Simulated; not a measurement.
# How long does HSE06 take for Li31GeF32?

The system is a supercell of composition Li31GeF32 with a charge of +3 per cell. A run at the HSE06 level (64 atoms, 1×1×1 shifted k mesh) needed 88 s, on 7 threads of an Arm Neoverse V2. Every run below took under five minutes.

Starting cell: 64 atoms, edges of 8.015 Å, angles of 90°, 8.05 Å³ per atom. Relaxation of the atoms, run with an electronic-structure code. Further output: populations. Settings: plane waves to 420 eV with PAW; a 1×1×1 shifted k mesh; no spin polarisation; symmetry off. PBEsol took 26 s on 7 threads of an Arm Neoverse V2. Result: gap 5.48 eV.

Cell: 64 atoms, edges of 8.015 Å, angles of 90°, 8.05 Å³ per atom. Its atoms' positions may differ from those above. Single point with forces, populations and analysis of states, run with an electronic-structure code. Settings: plane waves to 420 eV with PAW; a 1×1×1 shifted k mesh; no spin polarisation; symmetry off. HSE06 took 88 s on 7 threads of an Arm Neoverse V2. Result: gap 7.94 eV, largest force 0.372 eV/Å.

The HSE06 run was launched with `dft run in.yaml --threads 7 --pin off --max-ram 13300MiB --runs-dir r --events-out ev --progress --plain`.

Times are wall-clock times, each measured once on a shared host, where other jobs can slow it. The times of the program are those of a development build of December 2026. Gaps lie between the cell's highest filled and lowest empty level on the k mesh. The 1×1×1 mesh is coarse, and a denser one would cost more. The results hold for the settings shown, and need not be converged.
